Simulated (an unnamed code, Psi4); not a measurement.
ZnBrCl: results and run times by method

ZnBrCl (SMILES [Cl][Zn][Br]) has 3 atoms, and is taken here as neutral and with spin multiplicity 1. A run at the CCSD(T)/def2-TZVPP level (154 basis functions) needed 8.0 s in the unnamed code, on 4 threads of an Arm Neoverse V2.

Neighbour distances: Zn–Br 2.22 Å, Zn–Cl 2.09 Å. Single points, computed with the unnamed code. Each run used 4 threads of an Arm Neoverse V2.

Method      Basis                       Energy (hartree)  Correlation energy (hartree)  HOMO–LUMO gap (eV)  Dipole (D)  Wall time  Notes
LDA         def2-TZVPP (154 functions)  −4805.94542       –                             4.72                –           0.60 s
revPBE-D4   def2-TZVPP (154 functions)  −4813.45808       –                             4.90                –           0.85 s
B97M-V      def2-TZVPP (154 functions)  −4812.94202       –                             5.36                –           3.8 s
r²SCAN-D4   def2-TZVPP (154 functions)  −4813.82436       –                             5.46                0.29        2.7 s      also forces
HSE06-D4    def2-TZVPP (154 functions)  −4813.18301       –                             6.26                –           1.9 s
PBE0-D4     def2-TZVPP (154 functions)  −4813.18759       –                             7.03                –           1.6 s
r²SCAN0-D4  def2-TZVPP (154 functions)  −4813.78428       –                             7.43                –           3.3 s
B2PLYP      def2-TZVPP (154 functions)  −4813.09073       –                             –                   –           2.6 s      23 frozen orbitals
MP2         def2-QZVPP (259 functions)  −4811.29528       −1.32704                      –                   –           5.5 s      23 frozen orbitals
RPA@PBE     def2-TZVPP (154 functions)  −4811.11591       −1.31774                      –                   –           2.0 s      23 frozen orbitals
CCSD(T)     def2-TZVPP (154 functions)  −4810.81907       −0.95613                      –                   –           8.0 s      23 frozen orbitals

At the same numerical settings on the same kind of machine, B2PLYP/def2-TZVPP took about 0.67 times as long as B97M-V/def2-TZVPP, RPA@PBE/def2-TZVPP about 0.54 times and CCSD(T)/def2-TZVPP about 2.1 times. A ratio under one can come from fewer iterations or a quieter host. No ratio to B97M-V/def2-TZVPP is drawn for MP2/def2-QZVPP, since the runs differ in settings.

Neighbour distances: Zn–Br 2.22 Å, Zn–Cl 2.09 Å. Single points, computed with Psi4 1.11. Settings: density fitting. Hardware for each run: 2 threads of an Intel Xeon at 2.5 GHz (Skylake/Cascade Lake).

Method     Basis                       Energy (hartree)  Correlation energy (hartree)  HOMO–LUMO gap (eV)  Dipole (D)  Notes
PBE-D4     def2-TZVPP (154 functions)  −4813.04080       –                             4.84                0.31
r²SCAN-D4  def2-TZVPP (154 functions)  −4813.82467       –                             5.46                0.29
B3LYP-D4   def2-TZVPP (154 functions)  −4813.97804       –                             6.43                0.30
MP2        def2-QZVPP (259 functions)  −4811.63094       −1.66289                      –                   –           19 frozen orbitals; density fitting for correlation
CCSD(T)    def2-TZVPP (154 functions)  −4811.11597       −1.25319                      –                   –           19 frozen orbitals; density fitting for correlation

No ratio to PBE-D4/def2-TZVPP is drawn for the higher levels, since the runs differ in settings.

The CCSD(T)/def2-TZVPP (unnamed code) run was launched with:
    dft run in.yaml --threads 4 --pin off --events-out ev --progress --plain --max-ram 10444MiB

Each time is the wall time of a single run on a shared host, where other jobs can slow it. The unnamed code was a development build of December 2026, and later builds may differ in speed. Unless noted, its times include a search for a lower state from other starts. The results hold for the settings shown, and need not be converged.
